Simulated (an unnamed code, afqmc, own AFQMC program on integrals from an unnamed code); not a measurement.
# The cost of calculations on CuN2H5

CuN2H5 has 8 atoms, and is taken here as neutral and with spin multiplicity 1.

Neighbour distances: Cu–N 1.81 to 1.93 Å, N–H 1.02 Å. Single points, computed with the unnamed code. Settings: no search from other starts. Each run used 4 threads of an Arm Neoverse V1.

| Method | Basis | Energy (hartree) | Correlation energy (hartree) | HOMO–LUMO gap (eV) | Dipole (D) | Wall time | Notes |
| --- | --- | --- | --- | --- | --- | --- | --- |
| PBE-D4 | def2-TZVP (137 functions) | −1752.74362 | – | 2.44 | – | 1.0 s | started from an earlier run |
| revPBE-D4 | def2-TZVP (137 functions) | −1752.99739 | – | 2.41 | – | 1.0 s | started from an earlier run |
| B97M-V | def2-TZVP (137 functions) | −1752.75489 | – | 2.79 | – | 3.8 s | started from an earlier run |
| r²SCAN-D4 | def2-TZVP (137 functions) | −1753.04199 | – | 3.18 | 6.56 | 2.3 s | started from an earlier run; also forces |
| HF | STO-3G (33 functions) | −1730.57774 | – | 7.23 | – | 0.20 s |  |
| B3LYP-D4 | def2-TZVP (137 functions) | −1753.17712 | – | 3.92 | – | 1.3 s | started from an earlier run |
| HSE06-D4 | def2-TZVP (137 functions) | −1752.73006 | – | 3.68 | – | 1.3 s | started from an earlier run |
| PBE0-D4 | def2-TZVP (137 functions) | −1752.73941 | – | 4.45 | – | 1.2 s | started from an earlier run |
| MP2 | def2-TZVP (137 functions) | −1751.70245 | −0.91541 | – | – | 0.90 s | 11 frozen orbitals; started from an earlier run |
| RPA@PBE | def2-TZVP (137 functions) | −1751.99088 | −1.26717 | – | – | 1.9 s | 11 frozen orbitals; started from an earlier run |
| CCSD(T) | def2-TZVPP (196 functions) | −1751.78065 | −0.98732 | – | – | 43 s | 11 frozen orbitals; started from an earlier run |

No ratio to PBE-D4/def2-TZVP is drawn for the higher levels, because of different settings or a start from an earlier run.

Another geometry was used too. Neighbour distances: Cu–N 1.82 to 1.95 Å, N–H 1.02 Å. Single point, computed with afqmc (an in-house AFQMC program). Settings: def2-TZVP (137 functions); 26 correlated electrons; integrals made beforehand; AFQMC/HF (phaseless, with the HF trial state; statistical error 1.73 millihartree). Result: energy −1751.69747 hartree.

The geometry is the same as just above. Single points, computed with the unnamed code.

| Method | Basis | Energy (hartree) | Correlation energy (hartree) | Wall time | Hardware | Notes |
| --- | --- | --- | --- | --- | --- | --- |
| PBE | def2-TZVP (137 functions) | −1752.74013 | – | 4.0 s | 1 thread, AMD EPYC 7R13 (Zen 3) | unrestricted |
| B2PLYP | def2-TZVP (137 functions) | −1752.72185 | – | 10 s | 1 thread, AMD EPYC 7R13 (Zen 3) | 11 frozen orbitals; unrestricted |
| CCSD(T) | def2-TZVPP (196 functions) | −1751.78058 | −0.98674 | 8.5 s | 1 × NVIDIA H100 + 1 thread, AMD EPYC 7R13 (Zen 3) | 11 frozen orbitals |

No ratio to PBE/def2-TZVP is drawn for B2PLYP/def2-TZVP or CCSD(T)/def2-TZVPP, because of different hardware or settings or searches for a lower state.

Neighbour distances at the start: Cu–N 1.78 to 1.88 Å, N–H 1.01 to 1.02 Å. Geometry optimisation, run with the unnamed code. Settings: def2-SVP (84 functions). PBE0 took 14 s on one NVIDIA H100 GPU and 1 thread of an AMD EPYC 7R13 (Zen 3). Result: energy −1752.35341 hartree, dipole 6.97 D.

The AFQMC/HF/def2-TZVP run was launched with `afqmc ham --method phaseless --trial hf --walkers 1400 --populations 20 --least-time 40 --time-step 0.005 --steps-per-block 20 --equilibration-blocks 160 --max-blocks 4000 --target-error 0.0014999999999999998 --factor-cut 1e-05 --seed 6197 --taylor-order 6`.

Times are wall-clock times, each measured once on a host shared with other jobs, which makes it rough. Other jobs may have used the GPU too. The times of the unnamed code are those of a development build of December 2026. Unless noted, its times include a search for a lower state from other starts. Results belong to these settings; their convergence is not shown here.
